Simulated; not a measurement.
CH7AlGeS: results and run times by method

CH7AlGeS (SMILES C[S][AlH][GeH3]) has 11 atoms, and is taken here as neutral and with spin multiplicity 1. A run at the CCSD(T)/def2-TZVPP level (261 basis functions) needed 2.6 min, on 4 threads of an Intel Xeon Platinum 8259CL (Cascade Lake). Every run below took under five minutes.

Neighbour distances include: Al–Ge 2.48 Å, Al–S 2.17 Å, C–S 1.82 Å, Ge–H 1.54 Å. Single points, run with an electronic-structure code. Each run used 4 threads of an Intel Xeon Platinum 8259CL (Cascade Lake).

Method     Basis                       Energy (hartree)  Correlation energy (hartree)  HOMO–LUMO gap (eV)  Dipole (D)  Wall time  Notes
PBE-D4     def2-TZVPP (261 functions)  −2759.32612       –                             3.81                1.24        3.4 s      also forces
r²SCAN-D4  def2-TZVPP (261 functions)  −2759.92051       –                             4.26                1.27        5.5 s      also forces
B3LYP-D4   def2-TZVPP (261 functions)  −2760.11793       –                             5.25                1.14        7.0 s      also forces
PBE0-D4    def2-TZVPP (261 functions)  −2759.44786       –                             5.64                –           5.5 s
ωB97X-V    def2-TZVPP (261 functions)  −2759.70677       –                             9.82                –           12 s
B2PLYP     def2-TZVPP (261 functions)  −2759.34985       –                             –                   –           8.5 s      20 frozen orbitals
MP2        def2-QZVPP (496 functions)  −2757.88420       −0.99434                      –                   –           33 s       20 frozen orbitals
CCSD(T)    def2-TZVPP (261 functions)  −2757.60839       −0.78075                      –                   –           2.6 min    20 frozen orbitals

On like hardware and at like settings, r²SCAN-D4/def2-TZVPP took about 1.6 times as long as PBE-D4/def2-TZVPP, and B3LYP-D4/def2-TZVPP about 2.1 times. No ratio to PBE-D4/def2-TZVPP is drawn for the other higher levels, since the runs differ in settings.

The CCSD(T)/def2-TZVPP run was launched with:
    dft run in.yaml --threads 4 --pin off --events-out ev --progress --plain --max-ram 10444MiB

Times are wall-clock times, each measured once on a host shared with other jobs, which makes it rough. The times of the program are those of a development build of December 2026. Unless noted, its times include a search for a lower state from other starts. Results belong to these settings; their convergence is not shown here.
